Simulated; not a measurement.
C3H5BrN2Si at 3 levels of theory: results, times and hardware

C3H5BrN2Si (SMILES [SiH3]n1ccc(Br)n1) has 12 atoms, and is taken here as neutral and with spin multiplicity 1. A run at the CCSD(T)/def2-SVP level (145 basis functions) took 2.2 min, on 2 threads of an AMD EPYC (Zen 3).

Neighbour distances include: C–Br 1.88 Å, Si–N 1.80 Å, N–N 1.36 Å, C–N 1.33 to 1.38 Å. Single points, computed with an electronic-structure code. Hardware for each run: 2 threads of an AMD EPYC (Zen 3).

Method   Basis                       Energy (hartree)  Correlation energy (hartree)  Wall time  Notes
MP2      def2-TZVPP (315 functions)  −3088.11373       −1.28030                      49 s       19 frozen orbitals
CCSD(T)  def2-SVP (145 functions)    −3087.28727       −1.12822                      2.2 min    19 frozen orbitals

No ratio is drawn from the two times, since the runs differ in settings.

Another geometry was used too. Neighbour distances include: C–Br 1.87 Å, Si–N 1.76 Å, N–N 1.34 Å, C–N 1.31 to 1.35 Å. Single point, computed with an electronic-structure code. Settings: def2-SVP (145 functions); no search from other starts. r²SCAN-D4 took 11 s on 2 threads of an AMD EPYC (Zen 3). Result: energy −3089.73465 hartree, HOMO–LUMO gap 5.37 eV.

The CCSD(T)/def2-SVP run was launched with:
    dft run input.yaml --threads 2 --pin off --max-ram 5220MiB --events-out events.jsonl --progress --plain --runs-dir runs

Times are wall-clock times, each measured once on a host shared with other jobs, which makes it rough. The program was a development build of December 2026, and later builds may differ in speed. Unless noted, its times include a search for a lower state from other starts. The results hold for the settings shown, and need not be converged.
